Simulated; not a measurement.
Timings for C2H13GeInSi2Zn: BLYP, CCSD(T) and more

C2H13GeInSi2Zn has 20 atoms, and is taken here as neutral and with spin multiplicity 1. A run at the CCSD(T)/def2-TZVPP level (490 basis functions) needed 71 s, on one NVIDIA H100 GPU and 4 threads of an AMD EPYC 7R13 (Zen 3). Every run below took under five minutes.

Neighbour distances include: In–Si 2.56 Å, Ge–Si 2.39 Å, Ge–C 1.97 Å, Zn–C 2.01 Å. Single points, computed with an electronic-structure code. Settings: core potential. Each one ran with one NVIDIA H100 GPU and 4 threads of an AMD EPYC 7R13 (Zen 3).

Method     Basis                       Energy (hartree)  Correlation energy (hartree)  HOMO–LUMO gap (eV)  Dipole (D)  Wall time  Notes
BLYP-D4    def2-TZVPP (490 functions)  −4709.63182       –                             3.51                –           4.7 s
revPBE-D4  def2-TZVPP (490 functions)  −4709.24997       –                             3.59                –           5.0 s
B97M-V     def2-TZVPP (490 functions)  −4708.70038       –                             3.89                –           7.5 s
r²SCAN-D4  def2-TZVPP (490 functions)  −4709.52703       –                             3.92                1.22        5.5 s      also forces
HSE06-D4   def2-TZVPP (490 functions)  −4708.71193       –                             4.54                –           7.0 s
PBE0-D4    def2-TZVPP (490 functions)  −4708.73519       –                             5.29                –           5.5 s
ωB97X-V    def2-TZVPP (490 functions)  −4709.08625       –                             9.30                –           8.1 s
PBE-QIDH   def2-TZVPP (490 functions)  −4707.75800       –                             –                   –           7.5 s      34 frozen orbitals
MP2        def2-QZVPP (915 functions)  −4705.88196       −2.23084                      –                   –           17 s       34 frozen orbitals
RPA@PBE    def2-TZVPP (490 functions)  −4706.03686       −2.64119                      –                   –           7.0 s      34 frozen orbitals
CCSD(T)    def2-TZVPP (490 functions)  −4705.33328       −1.78755                      –                   –           71 s       34 frozen orbitals

No ratio to BLYP-D4/def2-TZVPP is drawn for the higher levels, because of different settings or a GPU on a shared host.

The CCSD(T)/def2-TZVPP run was launched with:
    dft run in.yaml --threads 4 --pin off --events-out ev --progress --plain --max-ram 66560MiB --backend cuda --devices 0, --max-vram 37GiB

Times are wall-clock times, each measured once on a host shared with other jobs, which makes it rough. Other jobs may have used the GPU too. The program was a development build of December 2026, and later builds may differ in speed. Unless noted, its times include a search for a lower state from other starts. Results belong to these settings; their convergence is not shown here.
